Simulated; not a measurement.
# NaZr31O64: results and run times by method

The system is a supercell of composition NaZr31O64. A run at the HSE06 level (96 atoms, 1×1×1 shifted k mesh) took 2.2 min, on one NVIDIA GB300 GPU and 8 threads of an Arm Neoverse V2. Every run below took under five minutes.

Cell: 96 atoms, edges of 10.241, 10.241 and 10.568 Å, angles of 90°, 11.55 Å³ per atom. Single points with forces, run with an electronic-structure code. Settings: a 1×1×1 k mesh; spin-polarised; total moment held. Each one ran with 8 threads of an Intel Xeon Platinum 8488C (Sapphire Rapids).

| Method | Basis | Gap (eV) | Largest force (eV/Å) | Net moment (μB) | Wall time | Notes |
| --- | --- | --- | --- | --- | --- | --- |
| PBE | PAW (an earlier set), 420 eV | 0.10 | 0.022 | 3.00 | 9.9 s | started from an earlier run |
| r²SCAN | PAW (an earlier set), 500 eV | 0.17 | 0.382 | 3.00 | 49 s |  |

No ratio is drawn from the two times, since the runs differ in settings.

Another structure of this composition: 96 atoms, edges of 10.256, 10.423 and 10.590 Å, angles of 90°, 99.6° and 90°, 11.63 Å³ per atom. Single point with forces, populations and analysis of states, computed with an electronic-structure code. Settings: plane waves to 420 eV with PAW; a 1×1×1 shifted k mesh; spin-polarised; symmetry off. HSE06 took 2.2 min on one NVIDIA GB300 GPU and 8 threads of an Arm Neoverse V2. Result: gap 0.45 eV, largest force 2.062 eV/Å, net moment 3.00 μB.

At one k point in this cell, the results of HSE06 may be off. The forces show that the atoms are well away from equilibrium.

The HSE06 run was launched with `dft run in.yaml --threads 8 --pin off --max-ram 118750MiB --runs-dir r --events-out ev --progress --plain --backend cuda --devices 0,`.

Each time is the wall time of a single run on a shared host, where other jobs can slow it. Other jobs may have used the GPU too. The times of the program are those of a development build of December 2026. With spin, its times can include a search for a lower state. Gaps lie between the cell's highest filled and lowest empty level on the k mesh. Results belong to these settings; their convergence is not shown here.
